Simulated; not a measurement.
# C4H6F2SSi: results and run times by method

C4H6F2SSi (SMILES FC1=C(F)[SiH2]SCC1) has 14 atoms, and is taken here as neutral and with spin multiplicity 1. A run at the CCSD(T)/def2-SVP level (150 basis functions) finished in 65 s, on 4 threads of an Arm Neoverse N1.

Neighbour distances include: Si–S 2.14 Å, C–S 1.85 Å, Si–C 1.87 Å, C–F 1.34 to 1.36 Å. Single points, run with an electronic-structure code. Hardware for each run: 4 threads of an Arm Neoverse N1.
- MP2 (def2-TZVPP, 354 functions; 16 frozen orbitals): 19 s; energy −1041.89792 hartree, correlation energy −1.43031 hartree
- CCSD(T) (def2-SVP, 150 functions; 16 frozen orbitals): 65 s; energy −1041.02197 hartree, correlation energy −1.22091 hartree

No ratio is drawn from the two times, since the runs differ in settings.

Another geometry was used too. Neighbour distances include: Si–S 2.14 Å, C–S 1.83 Å, Si–C 1.89 Å, C–F 1.35 to 1.36 Å. Single point, computed with an electronic-structure code. Settings: def2-SVP (150 functions); no search from other starts. r²SCAN-D4 took 4.5 s on 4 threads of an Arm Neoverse N1. Result: energy −1042.68882 hartree.

The CCSD(T)/def2-SVP run was launched with `dft run input.yaml --threads 4 --pin off --max-ram 7830MiB --events-out events.jsonl --progress --plain --runs-dir runs`.

Times are wall-clock times, each measured once on a host shared with other jobs, which makes it rough. The times of the program are those of a development build of December 2026. Unless noted, its times include a search for a lower state from other starts. The results hold for the settings shown, and need not be converged.
